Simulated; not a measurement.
# What HSE06 and B2PLYP cost for CHClSe

CHClSe (SMILES ClC=[Se]) has 4 atoms, and is taken here as neutral and with spin multiplicity 3, which need not be its ground state. A run at the B2PLYP/aug-cc-pVDZ level (95 basis functions) needed 20 s, on 2 threads of an Arm Neoverse V1.

Neighbour distances: C–Se 1.74 Å, C–Cl 1.71 Å, C–H 1.09 Å. Single point with forces, computed with an electronic-structure code. Settings: aug-cc-pVDZ (95 functions); unrestricted; density fitting. B2PLYP (15 frozen orbitals) took 20 s on 2 threads of an Arm Neoverse V1. Result: energy −2899.73922 hartree.

Another geometry was used too. Neighbour distances: C–Se 1.95 Å, C–Cl 1.91 Å, C–H 1.22 Å. The geometry need not be a minimum. Single point, run with an electronic-structure code. Settings: 6-31G* (66 functions); unrestricted. HSE06-D4 took 3.7 s on 2 threads of an Arm Neoverse V1. Result: energy −2899.54146 hartree.

The B2PLYP/aug-cc-pVDZ run was launched with `dft run in.yaml --threads 2 --pin off --events-out ev --progress --plain --max-ram 4352MiB`.

Times are wall-clock times, each measured once on a host shared with other jobs, which makes it rough. The times of the program are those of a development build of December 2026. Unless noted, its times include a search for a lower state from other starts. Results belong to these settings; their convergence is not shown here.
